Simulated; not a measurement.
# The cost of calculations on C3H6As2O3Ru

C3H6As2O3Ru has 15 atoms, and is taken here as neutral and with spin multiplicity 3, which need not be its ground state. A run at the MP2/def2-SVP level (209 basis functions) finished in 16 s, on 4 threads of an Arm Neoverse V2, building on an earlier run. Every run below took under a minute.

Neighbour distances: Ru–As 2.46 to 3.08 Å, Ru–C 1.87 to 1.95 Å, C–O 1.15 Å, As–H 1.52 to 1.54 Å. Single points, computed with an electronic-structure code. Settings: unrestricted; no search from other starts.

| Method | Basis | Energy (hartree) | Correlation energy (hartree) | Wall time | Hardware | Notes |
| --- | --- | --- | --- | --- | --- | --- |
| PBE-D4 | def2-SVP (209 functions) | −4908.49197 | – | 7.5 s | 4 threads, Arm Neoverse V2 | core potential; started from an earlier run |
| r²SCAN-D4 | def2-SVP (209 functions) | −4909.34759 | – | 18 s | 4 threads, Arm Neoverse V2 | core potential; started from an earlier run |
| HF | STO-3G (99 functions) | −9153.42178 | – | 7.0 s | 4 threads, Arm Neoverse V2 |  |
| B3LYP-D4 | def2-SVP (209 functions) | −4909.60906 | – | 13 s | 4 threads, Arm Neoverse V2 | core potential; started from an earlier run |
| PBE0-D4 | def2-SVP (209 functions) | −4908.54857 | – | 8.0 s | 4 threads, Arm Neoverse V2 | core potential; started from an earlier run |
| PBE0-D4 | def2-TZVP (358 functions) | −4909.52466 | – | 10 s | 1 × NVIDIA H100 + 2 threads, AMD EPYC 7R13 (Zen 3) | core potential; started from an earlier run |
| r²SCANh-D4 | def2-SVP (209 functions) | −4909.28063 | – | 22 s | 4 threads, Arm Neoverse V2 | core potential; started from an earlier run |
| MP2 | def2-SVP (209 functions) | −4905.23780 | −1.89499 | 16 s | 4 threads, Arm Neoverse V2 | 24 frozen orbitals; core potential; started from an earlier run |

No ratio to PBE-D4/def2-SVP is drawn for the higher levels, because of different hardware or settings or a start from an earlier run.

The MP2/def2-SVP run was launched with `dft run in.yaml --threads 4 --pin off --events-out ev --progress --plain --max-ram 4787MiB`.

Times are wall-clock times, each measured once on a host shared with other jobs, which makes it rough. Other jobs may have used the GPU too. The program was a development build of December 2026, and later builds may differ in speed. The results hold for the settings shown, and need not be converged.
